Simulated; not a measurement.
# The cost of calculations on CH3CaMgS

CH3CaMgS has 7 atoms, and is taken here with a charge of −1 and with spin multiplicity 1. A run at the r²SCAN-D4/def2-SVPD level (119 basis functions) took 2.8 s, on 2 threads of an Arm Neoverse V2.

Neighbour distances include: Ca–S 3.51 Å, Ca–Mg 2.82 Å, Mg–S 2.58 Å, Ca–C 2.45 Å. Single points, run with an electronic-structure code. Each one ran with 2 threads of an Arm Neoverse V2.
- r²SCAN-D4 (def2-SVPD, 119 functions; no search from other starts): 2.8 s; energy −1315.34660 hartree
- HF (STO-3G, 39 functions): 0.20 s; energy −1299.09914 hartree

No ratio is drawn from the two times, since the runs differ in settings.

The r²SCAN-D4/def2-SVPD run was launched with `dft run input.yaml --threads 2 --pin off --max-ram 4350MiB --events-out events.jsonl --progress --plain --runs-dir runs`.

Each time is the wall time of a single run on a host shared with other jobs, which makes it rough. The times of the program are those of a development build of December 2026. Unless noted, its times include a search for a lower state from other starts. The results hold for the settings shown, and need not be converged.
